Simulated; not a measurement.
# Ag2HgGa2N3: results and run times by method

The system is a crystal of composition Ag2HgGa2N3. A run at the r²SCAN level (8 atoms, 6×4×4 k mesh) took 46 s, on 1 thread of an Intel Xeon 6975P-C (Granite Rapids). Every run below took under a minute.

Cell: 8 atoms, space group Pmmm, edges of 5.895, 7.351 and 8.056 Å, angles of 90°, 43.64 Å³ per atom. Single points with forces and stress, run with an electronic-structure code. Settings: no spin polarisation. Hardware for each run: 1 thread of an Intel Xeon 6975P-C (Granite Rapids).

| Method | Basis | k mesh | Gap (eV) | Pressure (GPa) | Largest force (eV/Å) | Wall time |
| --- | --- | --- | --- | --- | --- | --- |
| PBE | PAW, 420 eV | 4×4×4 | none | 0.2 | 0.028 | 15 s |
| r²SCAN | PAW, 500 eV | 6×4×4 | none | −1.2 | 1.283 | 46 s |

No ratio is drawn from the two times, since the runs differ in settings.

The r²SCAN run was launched with `dft run input.yaml --threads 1 --pin off --max-ram 2560MiB --backend cpu --events-out ev --progress --plain --runs-dir out`.

Each time is the wall time of a single run on a host shared with other jobs, which makes it rough. The times of the program are those of a development build of December 2026. The results hold for the settings shown, and need not be converged.
